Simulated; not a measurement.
# What LDA and CCSD(T) cost for CH6AlNSi

CH6AlNSi (SMILES N=[C]([AlH2])[SiH3]) has 10 atoms, and is taken here as neutral and with spin multiplicity 1. A run at the CCSD(T)/def2-TZVPP level (230 basis functions) took 73 s, on 2 threads of an Arm Neoverse V2. Every run below took under five minutes.

Neighbour distances include: Si–C 1.89 Å, Al–C 1.99 Å, C–N 1.29 Å, Si–H 1.48 to 1.49 Å. Single points, run with an electronic-structure code. Each run used 2 threads of an Arm Neoverse V2.

| Method | Basis | Energy (hartree) | Correlation energy (hartree) | HOMO–LUMO gap (eV) | Dipole (D) | Wall time | Notes |
| --- | --- | --- | --- | --- | --- | --- | --- |
| LDA | def2-TZVPP (230 functions) | −625.31170 | – | 1.95 | – | 1.5 s |  |
| revPBE-D4 | def2-TZVPP (230 functions) | −628.26172 | – | 2.14 | – | 2.5 s |  |
| B97M-V | def2-TZVPP (230 functions) | −628.24571 | – | 2.58 | – | 11 s |  |
| r²SCAN-D4 | def2-TZVPP (230 functions) | −628.26844 | – | 2.48 | 1.47 | 6.0 s | also forces |
| HSE06-D4 | def2-TZVPP (230 functions) | −628.01207 | – | 3.45 | – | 3.6 s |  |
| PBE0-D4 | def2-TZVPP (230 functions) | −628.03065 | – | 4.22 | – | 3.4 s |  |
| r²SCAN0-D4 | def2-TZVPP (230 functions) | −628.24658 | – | 4.47 | – | 6.0 s |  |
| PBE-QIDH | def2-TZVPP (230 functions) | −627.83468 | – | – | – | 6.5 s | 12 frozen orbitals |
| MP2 | def2-QZVPP (434 functions) | −627.28882 | −0.60615 | – | – | 22 s | 12 frozen orbitals |
| RPA@PBE | def2-TZVPP (230 functions) | −627.61929 | −1.01204 | – | – | 7.0 s | 12 frozen orbitals |
| CCSD(T) | def2-TZVPP (230 functions) | −627.30249 | −0.64049 | – | – | 73 s | 12 frozen orbitals |

At the same numerical settings on the same kind of machine, PBE-QIDH/def2-TZVPP took about 4.3 times as long as LDA/def2-TZVPP, RPA@PBE/def2-TZVPP about 4.7 times and CCSD(T)/def2-TZVPP about 48 times. No ratio to LDA/def2-TZVPP is drawn for r²SCAN-D4/def2-TZVPP or MP2/def2-QZVPP, since the runs differ in settings.

The CCSD(T)/def2-TZVPP run was launched with `dft run in.yaml --threads 2 --pin off --events-out ev --progress --plain --max-ram 4352MiB`.

Each time is the wall time of a single run on a host shared with other jobs, which makes it rough. The times of the program are those of a development build of December 2026. Unless noted, its times include a search for a lower state from other starts. Results belong to these settings; their convergence is not shown here.
